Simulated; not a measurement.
# ScB: results and run times by method

ScB has 2 atoms, and is taken here with a charge of +1 and with spin multiplicity 6, which need not be its ground state. A run at the full CI/def2-SVP level (45 basis functions) needed 23 s, on 1 thread of an Arm Neoverse V1. Every run below took under a minute.

Neighbour distances: Sc–B 2.07 Å. Single points, run with an electronic-structure code. Hardware for each run: 1 thread of an Arm Neoverse V1.

| Method | Basis | Energy (hartree) | Correlation energy (hartree) | Wall time | Notes |
| --- | --- | --- | --- | --- | --- |
| PBE | def2-SVP (45 functions) | −784.60328 | – | 9.0 s | unrestricted |
| r²SCAN | def2-SVP (45 functions) | −784.83828 | – | 16 s | unrestricted |
| HF | def2-SVP (45 functions) | −783.88257 | – | 1.6 s | unrestricted |
| HSE06 | def2-SVP (45 functions) | −784.63257 | – | 4.2 s | unrestricted |
| PBE0 | def2-SVP (45 functions) | −784.64229 | – | 3.9 s | unrestricted |
| ωB97M-V | def2-SVP (45 functions) | −784.79431 | – | 30 s | unrestricted |
| PBE-QIDH | def2-SVP (45 functions) | −784.43603 | – | 6.5 s | 10 frozen orbitals; unrestricted |
| MP2 | def2-mTZVP (52 functions) | −784.20301 | −0.21320 | 3.8 s | 6 frozen orbitals; unrestricted; no search from other starts; also forces |
| RPA@PBE | def2-SVP (45 functions) | −783.98711 | −0.14602 | 14 s | 10 frozen orbitals; unrestricted |
| MRCISD+Q(5,7) | STO-3G (23 functions) | −776.07194 | – | 0.75 s | frozen core; restricted open-shell |
| CCSD(T) | def2-SVP (45 functions) | −783.92408 | −0.04151 | 8.0 s | 10 frozen orbitals; unrestricted |
| CCSDT(Q) | def2-SVP (45 functions) | −783.92478 | −0.04221 | 14 s | 10 frozen orbitals; unrestricted |
| full CI | def2-SVP (45 functions) | −783.92399 | – | 23 s | 10 frozen orbitals; restricted open-shell |

No ratio to PBE/def2-SVP is drawn for the higher levels, because of different settings or searches for a lower state. CCSDT(Q)/def2-SVP lies 0.70 millihartree below CCSD(T)/def2-SVP.

The full CI/def2-SVP run was launched with `dft run in.yaml --threads 1 --pin off --events-out ev --progress --plain --max-ram 2393MiB`.

Times are wall-clock times, each measured once on a shared host, where other jobs can slow it. The times of the program are those of a development build of December 2026. Unless noted, its times include a search for a lower state from other starts. The results hold for the settings shown, and need not be converged.
